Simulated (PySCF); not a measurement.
# Timings for C4H6Cl4: WP04 and PBE0

C4H6Cl4 (SMILES ClCC(Cl)(CCl)CCl) has 14 atoms, and is taken here as neutral and with spin multiplicity 1. A run at the PBE0/def2-SVP level (158 basis functions) took 10 s in PySCF, on 1 thread of an Arm Neoverse V1. Every run below took under a minute.

Neighbour distances: C–Cl 1.78 to 1.80 Å, C–C 1.53 Å, C–H 1.09 Å. NMR calculation, computed with PySCF 2.14.0 (with in-house routines). Settings: pcSseg-1 (194 functions); density fitting; continuum solvent, acetonitrile. WP04 took 28 s on 1 thread of an Arm Neoverse V1. Result: mean C shielding 108.5 ppm, mean H shielding 27.71 ppm, HOMO–LUMO gap 7.25 eV.

The geometry is the same as above. Single point, run with PySCF 2.14.0 (with in-house routines). Settings: def2-SVP (158 functions); density fitting; continuum solvent, acetonitrile. PBE0 took 10 s on 1 thread of an Arm Neoverse V1. Result: energy −1995.37019 hartree, HOMO–LUMO gap 8.57 eV, dipole 2.33 D.

Times are wall-clock times, each measured once on a shared host, where other jobs can slow it. Results belong to these settings; their convergence is not shown here.
